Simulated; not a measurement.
# In5Sn2 at 2 levels of theory: results, times and hardware

In5Sn2 has 7 atoms, and is taken here with a charge of −1 and with spin multiplicity 3, which need not be its ground state. A run at the PBE0-D4/def2-TZVP level (350 basis functions) finished in 1.8 min, on 4 threads of an Arm Neoverse V2. Every run below took under five minutes.

Neighbour distances: Sn–Sn 2.94 Å, In–Sn 2.87 to 3.27 Å, In–In 3.00 to 3.50 Å. Single points, computed with an electronic-structure code. Settings: def2-TZVP (350 functions); unrestricted; no search from other starts; core potential. Each one ran with 4 threads of an Arm Neoverse V2.

| Method | Energy (hartree) | Wall time | Notes |
| --- | --- | --- | --- |
| PBE-D4 | −1379.65878 | 55 s | started from an earlier run |
| PBE0-D4 | −1379.63695 | 1.8 min |  |

No ratio is drawn from the two times, since the runs differ in settings. The highest filled level lies above zero in at least one run, where the extra charge is then held only by the finite basis.

The PBE0-D4 run was launched with `dft run in.yaml --threads 4 --pin off --events-out ev --progress --plain --max-ram 6963MiB`.

Each time is the wall time of a single run on a shared host, where other jobs can slow it. The program was a development build of December 2026, and later builds may differ in speed. The results hold for the settings shown, and need not be converged.
